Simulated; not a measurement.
# CH4SSeSi at 8 levels of theory: results, times and hardware

CH4SSeSi (SMILES C1S[SiH2][Se]1) has 8 atoms, and is taken here as neutral and with spin multiplicity 1. A run at the CCSD(T)/def2-TZVPP level (219 basis functions) took 90 s, on 4 threads of an Arm Neoverse V2. Every run below took under five minutes.

Neighbour distances include: Si–Se 2.27 Å, C–Se 1.98 Å, Si–S 2.13 Å, C–S 1.83 Å. Single points, computed with an electronic-structure code. Each run used 4 threads of an Arm Neoverse V2.

| Method | Basis | Energy (hartree) | Correlation energy (hartree) | HOMO–LUMO gap (eV) | Dipole (D) | Wall time | Notes |
| --- | --- | --- | --- | --- | --- | --- | --- |
| PBE-D4 | def2-TZVPP (219 functions) | −3129.09468 | – | 3.58 | 0.36 | 2.2 s | also forces |
| r²SCAN-D4 | def2-TZVPP (219 functions) | −3129.73399 | – | 4.03 | 0.32 | 4.9 s | also forces |
| PBE0-D4 | def2-TZVPP (219 functions) | −3129.23831 | – | 5.62 | – | 3.2 s |  |
| ωB97M-V | def2-TZVPP (219 functions) | −3129.62260 | – | 9.67 | 0.20 | 12 s | also forces |
| ωB97X-V | def2-TZVPP (219 functions) | −3129.48389 | – | 10.01 | – | 7.5 s |  |
| B2PLYP | def2-TZVPP (219 functions) | −3129.15564 | – | – | – | 4.9 s | 20 frozen orbitals |
| MP2 | def2-QZVPP (406 functions) | −3127.71511 | −1.07193 | – | – | 18 s | 20 frozen orbitals |
| CCSD(T) | def2-TZVPP (219 functions) | −3127.37949 | −0.80534 | – | – | 90 s | 20 frozen orbitals |

On like hardware and at like settings, r²SCAN-D4/def2-TZVPP took about 2.2 times as long as PBE-D4/def2-TZVPP, and ωB97M-V/def2-TZVPP about 5.2 times. No ratio to PBE-D4/def2-TZVPP is drawn for the other higher levels, since the runs differ in settings.

The CCSD(T)/def2-TZVPP run was launched with `dft run in.yaml --threads 4 --pin off --events-out ev --progress --plain --max-ram 10444MiB`.

Each time is the wall time of a single run on a shared host, where other jobs can slow it. The times of the program are those of a development build of December 2026. Unless noted, its times include a search for a lower state from other starts. The results hold for the settings shown, and need not be converged.
